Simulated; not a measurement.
# Li9N4: results and run times by method

Li9N4 has 13 atoms, and is taken here with a charge of −1 and with spin multiplicity 1. A run at the CCSD(T)/def2-SVPD level (188 basis functions) needed 3.2 min, on 4 threads of an Arm Neoverse V1, building on an earlier run. Every run below took under five minutes.

Neighbour distances: N–N 1.11 Å, Li–N 2.00 to 2.01 Å, Li–Li 2.87 to 3.17 Å. Single points, run with an electronic-structure code. Settings: no search from other starts; started from an earlier run. Hardware for each run: 4 threads of an Arm Neoverse V1.

| Method | Basis | Energy (hartree) | Correlation energy (hartree) | HOMO–LUMO gap (eV) | Wall time | Notes |
| --- | --- | --- | --- | --- | --- | --- |
| PBE-D4 | def2-TZVPD (301 functions) | −286.44986 | – | 0.48 | 6.5 s | also forces |
| r²SCAN-D4 | def2-TZVPD (301 functions) | −286.70470 | – | 0.54 | 11 s |  |
| HF | def2-TZVPD (301 functions) | −284.96742 | – | 3.43 | 4.9 s |  |
| PBE0-D4 | def2-TZVPD (301 functions) | −286.45224 | – | 1.24 | 14 s |  |
| ωB97X-V | def2-TZVPD (301 functions) | −286.71119 | – | 3.54 | 32 s |  |
| PBE-QIDH | def2-TZVPD (301 functions) | −286.42395 | – | – | 16 s | 4 frozen orbitals |
| MP2 | def2-TZVPD (301 functions) | −286.17776 | −1.21033 | – | 13 s | 4 frozen orbitals |
| CCSD(T) | def2-SVPD (188 functions) | −285.57640 | −0.93271 | – | 3.2 min | 4 frozen orbitals |

No ratio to PBE-D4/def2-TZVPD is drawn for the higher levels, since the runs differ in settings.

The CCSD(T)/def2-SVPD run was launched with `dft run in.yaml --threads 4 --pin off --events-out ev --progress --plain --max-ram 4787MiB`.

Each time is the wall time of a single run on a host shared with other jobs, which makes it rough. The times of the program are those of a development build of December 2026. Results belong to these settings; their convergence is not shown here.
